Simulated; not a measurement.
Timings for NbW23HSe48: PBE, HSE06 and more

The system is a supercell of composition NbW23HSe48. A run at the HSE06 level (73 atoms, 1×1×1 shifted k mesh) needed 49 s, on one NVIDIA H100 GPU and 4 threads of an AMD EPYC 7R13 (Zen 3), building on an earlier run. Every run below took under a minute.

Cell: 73 atoms, edges of 11.258, 11.258 and 12.826 Å, angles of 90°, 90° and 120°, 19.29 Å³ per atom. Single points with forces, run with an electronic-structure code. Settings: no spin polarisation. Hardware for each run: one NVIDIA H100 GPU and 4 threads of an AMD EPYC 7R13 (Zen 3).

Method  Basis                         k mesh         Gap (eV)  Largest force (eV/Å)  Wall time  Notes
PBE     PAW (an earlier set), 420 eV  2×2×2 shifted  1.10      0.060                 16 s       started from an earlier run; also populations and analysis of states
r²SCAN  PAW (an earlier set), 500 eV  2×2×2 shifted  1.24      0.364                 9.7 s
HSE06   PAW (an earlier set), 420 eV  1×1×1 shifted  2.09      0.566                 49 s       started from an earlier run; also populations and analysis of states

No ratio to PBE is drawn for r²SCAN or HSE06, since the runs differ in settings.

Each time is the wall time of a single run on a shared host, where other jobs can slow it. Other jobs may have used the GPU too. The program was a development build of December 2026, and later builds may differ in speed. Gaps lie between the cell's highest filled and lowest empty level on the k mesh. The results hold for the settings shown, and need not be converged.
